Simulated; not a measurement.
# The cost of calculations on AlH3SeS

AlH3SeS (SMILES [AlH2-]1[S][SeH+]1) has 6 atoms, and is taken here as neutral and with spin multiplicity 1. A run at the r²SCAN-D4/def2-SVP level (83 basis functions) finished in 7.0 s, on 1 thread of an Intel Xeon at 2.5 GHz (Skylake/Cascade Lake). Every run below took under ten seconds.

Neighbour distances include: Se–S 2.22 Å, Al–Se 2.57 Å, Al–S 2.23 Å, Se–H 1.47 Å. Single points, run with an electronic-structure code. Each one ran with 1 thread of an Intel Xeon at 2.5 GHz (Skylake/Cascade Lake).

| Method | Basis | Energy (hartree) | Wall time | Notes |
| --- | --- | --- | --- | --- |
| r²SCAN-D4 | def2-SVP (83 functions) | −3043.45439 | 7.0 s | no search from other starts |
| HF | STO-3G (39 functions) | −3007.52537 | 2.1 s |  |

No ratio is drawn from the two times, since the runs differ in settings. A busy host probably lengthened the runs of r²SCAN-D4/def2-SVP and HF/STO-3G.

The r²SCAN-D4/def2-SVP run was launched with `dft run input.yaml --threads 1 --pin off --max-ram 2610MiB --events-out events.jsonl --progress --plain --runs-dir runs`.

Times are wall-clock times, each measured once on a shared host, where other jobs can slow it. The times of the program are those of a development build of December 2026. Unless noted, its times include a search for a lower state from other starts. The results hold for the settings shown, and need not be converged.
